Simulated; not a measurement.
# Timings for Si6Te: PBE, CCSD(T) and more

Si6Te has 7 atoms, and is taken here with a charge of +1 and with spin multiplicity 2. A run at the CCSD(T)/def2-SVP level (134 basis functions) finished in 65 s, on 4 threads of an Arm Neoverse V1, building on an earlier run. Every run below took under five minutes.

Neighbour distances: Si–Te 2.49 to 2.51 Å, Si–Si 2.34 to 2.64 Å. Single points, computed with an electronic-structure code. Settings: unrestricted; no search from other starts; core potential; started from an earlier run. Each run used 4 threads of an Arm Neoverse V1.

| Method | Basis | Energy (hartree) | Correlation energy (hartree) | Wall time | Notes |
| --- | --- | --- | --- | --- | --- |
| PBE-D4 | def2-TZVP (272 functions) | −2003.94047 | – | 16 s | also forces |
| r²SCAN-D4 | def2-TZVP (272 functions) | −2004.72689 | – | 32 s |  |
| HSE06-D4 | def2-TZVP (272 functions) | −2004.04340 | – | 25 s |  |
| PBE0-D4 | def2-TZVP (272 functions) | −2004.08121 | – | 41 s |  |
| r²SCANh-D4 | def2-TZVP (272 functions) | −2004.69954 | – | 55 s |  |
| CCSD(T) | def2-SVP (134 functions) | −2000.42230 | −0.74743 | 65 s | 34 frozen orbitals |

No ratio to PBE-D4/def2-TZVP is drawn for the higher levels, since the runs differ in settings. ⟨S²⟩ of the unrestricted determinant reaches 1.19, against 0.75 for a pure spin state.

The CCSD(T)/def2-SVP run was launched with `dft run in.yaml --threads 4 --pin off --events-out ev --progress --plain --max-ram 4787MiB`.

Each time is the wall time of a single run on a shared host, where other jobs can slow it. The times of the program are those of a development build of December 2026. The results hold for the settings shown, and need not be converged.
